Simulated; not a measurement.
The cost of calculations on C4H12CdN2

C4H12CdN2 has 19 atoms, and is taken here with a charge of −1 and with spin multiplicity 2. A run at the ωB97/x2c-TZVPPall level (433 basis functions) took 2.0 min, on one NVIDIA H100 GPU and 2 threads of an AMD EPYC 7R13 (Zen 3). Every run below took under five minutes.

Neighbour distances: Cd–N 2.00 Å, C–N 1.44 Å, C–H 1.09 to 1.10 Å. Single point with forces, run with an electronic-structure code. Settings: x2c-TZVPPall (433 functions); unrestricted. ωB97 took 2.0 min on one NVIDIA H100 GPU and 2 threads of an AMD EPYC 7R13 (Zen 3). Result: energy −5863.68510 hartree.

Another geometry was used too. Neighbour distances: Cd–N 2.01 to 2.02 Å, C–N 1.35 to 1.45 Å, C–H 1.06 to 1.20 Å. The geometry need not be a minimum. Single point with forces, computed with an electronic-structure code. Settings: def2-TZVP (298 functions); unrestricted; core potential. revPBE-D4 took 38 s on one NVIDIA H100 GPU and 2 threads of an AMD EPYC 7R13 (Zen 3). Result: energy −436.93764 hartree.

The ωB97/x2c-TZVPPall run was launched with:
    dft run in.yaml --threads 2 --pin off --events-out ev --progress --plain --max-ram 32768MiB --backend cuda --devices 0, --max-vram 18GiB

Times are wall-clock times, each measured once on a shared host, where other jobs can slow it. Other jobs may have used the GPU too. The times of the program are those of a development build of December 2026. Unless noted, its times include a search for a lower state from other starts. The results hold for the settings shown, and need not be converged.
